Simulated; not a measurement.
# SrPd2Sb2 at 3 levels of theory: results, times and hardware

The system is a crystal of composition SrPd2Sb2. A run at the r²SCAN level (5 atoms, 8×8×8 k mesh) needed 2.1 min, on 1 thread of an Arm Neoverse V1, building on an earlier run. Every run below took under five minutes.

Cell: 5 atoms, space group I4/mmm, edges of 6.352 Å, angles of 137°, 137° and 62.4°, 23.53 Å³ per atom. Single points with forces and stress, run with an electronic-structure code. Settings: plane waves to 420 eV with PAW; an 8×8×8 k mesh; no spin polarisation.

| Method | Gap (eV) | Pressure (GPa) | Largest force (eV/Å) | Wall time | Hardware |
| --- | --- | --- | --- | --- | --- |
| PBE | none | 3.0 | 0.363 | 9.9 s | 2 threads, Arm Neoverse V1 |
| PBEsol | none | −1.1 | 0.119 | 2.4 s | 8 threads, Arm Neoverse V2 |

No ratio is drawn from the two times, since the runs differ in hardware and settings.

Another cell: 5 atoms, space group I4/mmm, edges of 4.600, 4.600 and 6.194 Å, angles of 68.2°, 68.2° and 90°, 22.31 Å³ per atom. Single point with forces, stress, bands on a path, DOS, Bader charges, populations and fields on a grid, run with an electronic-structure code. Settings: plane waves to 500 eV with PAW; an 8×8×8 k mesh; no spin polarisation; started from an earlier run. r²SCAN took 2.1 min on 1 thread of an Arm Neoverse V1. Result: no gap, pressure 6.8 GPa, largest force 5.884 eV/Å.

The forces show that the atoms are well away from equilibrium.

The r²SCAN run was launched with `dft run input.yaml --threads 1 --pin off --max-ram 2560MiB --backend cpu --events-out ev --progress --plain --runs-dir out`.

Each time is the wall time of a single run on a host shared with other jobs, which makes it rough. The times of the program are those of a development build of December 2026. The results hold for the settings shown, and need not be converged.
